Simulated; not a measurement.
CH9AlGaNO: results and run times by method

CH9AlGaNO (SMILES [CH3][AlH][O][GaH2-][NH3+]) has 14 atoms, and is taken here as neutral and with spin multiplicity 1. A run at the r²SCAN-D4/def2-SVP level (137 basis functions) took 4.2 s, on 2 threads of an Intel Xeon at 2.5 GHz (Skylake/Cascade Lake).

Neighbour distances include: Ga–O 1.78 Å, Ga–N 2.18 Å, Al–O 1.67 Å, Al–C 1.99 Å. Single points, computed with an electronic-structure code. Each one ran with 2 threads of an Intel Xeon at 2.5 GHz (Skylake/Cascade Lake).

Method     Basis                     Energy (hartree)  Wall time  Notes
r²SCAN-D4  def2-SVP (137 functions)  −2340.29455       4.2 s      no search from other starts
HF         STO-3G (51 functions)     −2310.20080       0.94 s

No cost ratio is given, since the runs differ in settings.

The r²SCAN-D4/def2-SVP run was launched with:
    dft run input.yaml --threads 2 --pin off --max-ram 4350MiB --events-out events.jsonl --progress --plain --runs-dir runs

Times are wall-clock times, each measured once on a host shared with other jobs, which makes it rough. The program was a development build of December 2026, and later builds may differ in speed. Unless noted, its times include a search for a lower state from other starts. The results hold for the settings shown, and need not be converged.
